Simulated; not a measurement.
# Timings for Ga9N9: PBE, HSE06 and more

The system is a slab of composition Ga9N9. A run at the HSE06 level (18 atoms, 6×4×1 k mesh) took 19 s, on one NVIDIA H100 GPU and 2 threads of an AMD EPYC 7R13 (Zen 3). Every run below took under five minutes.

Cell: 18 atoms, edges of 3.217, 4.549 and 26.866 Å, angles of 90°. Single points, computed with an electronic-structure code. Settings: plane waves to 420 eV with PAW (an earlier set); no spin polarisation. Each run used one NVIDIA H100 GPU and 2 threads of an AMD EPYC 7R13 (Zen 3).

| Method | k mesh | Gap (eV) | Largest force (eV/Å) | Wall time | Notes |
| --- | --- | --- | --- | --- | --- |
| PBE | 14×10×1 | 1.42 | 0.010 | 11 s | also forces |
| HSE06 | 6×4×1 | 2.60 | – | 19 s |  |

No ratio is drawn from the two times, since the runs differ in settings.

Another structure of this composition, at the start: 18 atoms, edges of 3.174, 4.489 and 26.696 Å, angles of 90°. Relaxation of the atoms, run with an electronic-structure code. Settings: plane waves to 500 eV with PAW (an earlier set); a 7×5×1 k mesh; no spin polarisation. r²SCAN+rVV10 took 4.5 min on 4 threads of an Intel Xeon Platinum 8259CL (Cascade Lake). Result: gap 1.95 eV.

The r²SCAN+rVV10 run was launched with `dft run input.yaml --threads 4 --pin off --max-ram 10240MiB --backend cpu --events-out ev --progress --plain --runs-dir out`.

Each time is the wall time of a single run on a host shared with other jobs, which makes it rough. Other jobs may have used the GPU too. The program was a development build of December 2026, and later builds may differ in speed. Gaps lie between the cell's highest filled and lowest empty level on the k mesh. Results belong to these settings; their convergence is not shown here.
